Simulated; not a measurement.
# MoS2: results and run times by method

MoS2 has 3 atoms, and is taken here with a charge of +1 and with spin multiplicity 2. A run at the RPA@PBE/def2-TZVP level (114 basis functions) finished in 2.3 s, on 4 threads of an Arm Neoverse V1, building on an earlier run. Every run below took under ten seconds.

Neighbour distances: Mo–S 2.08 Å. Single points, run with an electronic-structure code. Settings: def2-TZVP (114 functions); unrestricted; no search from other starts; core potential; started from an earlier run. Each one ran with 4 threads of an Arm Neoverse V1.

| Method | Energy (hartree) | Correlation energy (hartree) | Wall time | Notes |
| --- | --- | --- | --- | --- |
| PBE-D4 | −864.06496 | – | 1.6 s |  |
| revPBE-D4 | −864.29739 | – | 1.6 s |  |
| r²SCAN-D4 | −864.34161 | – | 4.3 s |  |
| HF | −862.37498 | – | 1.8 s |  |
| CAM-B3LYP-D4 | −864.30159 | – | 5.5 s |  |
| HSE06-D4 | −864.04486 | – | 2.4 s |  |
| r²SCAN0-D4 | −864.25998 | – | 7.0 s |  |
| MP2 | −863.03772 | −0.66272 | 1.2 s | 10 frozen orbitals |
| RPA@PBE | −863.41151 | −1.14507 | 2.3 s | 10 frozen orbitals |

No ratio to PBE-D4 is drawn for the higher levels, because of a start from an earlier run. ⟨S²⟩ of the unrestricted determinant reaches 2.50, against 0.75 for a pure spin state.

The RPA@PBE run was launched with `dft run in.yaml --threads 4 --pin off --events-out ev --progress --plain --max-ram 3916MiB`.

Times are wall-clock times, each measured once on a host shared with other jobs, which makes it rough. The program was a development build of December 2026, and later builds may differ in speed. The results hold for the settings shown, and need not be converged.
